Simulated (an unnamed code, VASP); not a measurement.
# NaLiCl2: results and run times by method

The system is a crystal of composition NaLiCl2. A relaxation of cell and atoms at the r²SCAN+rVV10 level (8 atoms, 6×6×6 k mesh) finished in 2.2 h in VASP, with 1 MPI rank on an AMD EPYC (Zen 5).

Starting cell: 8 atoms, space group I4_1/amd, edges of 6.507 Å, angles of 130.8°, 130.8° and 72.1°, 19.28 Å³ per atom. Relaxation of cell and atoms, computed with VASP 6.6.1. Settings: plane waves to 830 eV with PAW (Cl, Li_sv, Na_pv); a 6×6×6 k mesh; no spin polarisation. r²SCAN+rVV10 took 2.2 h with 1 MPI rank on an AMD EPYC (Zen 5). Result: relaxed volume 18.96 Å³/atom, gap 6.52 eV.

The time of r²SCAN+rVV10 includes a first relaxation with PBE, which took 15 min.

Starting cell: 16 atoms, space group P1, edges of 12.954, 6.522 and 6.497 Å, angles of 131.3°, 130.8° and 71.9°, 19.09 Å³ per atom. Relaxation of cell and atoms, run with the unnamed code. Settings: plane waves to 420 eV with PAW; a 4×4×4 k mesh; no spin polarisation; PBEsol on one NVIDIA H100 GPU and 2 threads of an AMD EPYC 7R13 (Zen 3). Result: relaxed volume 19.33 Å³/atom, gap 5.42 eV.

Each step of the r²SCAN+rVV10 run was launched with `mpirun -np 1 vasp_std > vasp.out`.

Times are wall-clock times, each measured once on a host shared with other jobs, which makes it rough. Gaps are read on the k mesh, which can miss the band edges. Results belong to these settings; their convergence is not shown here.
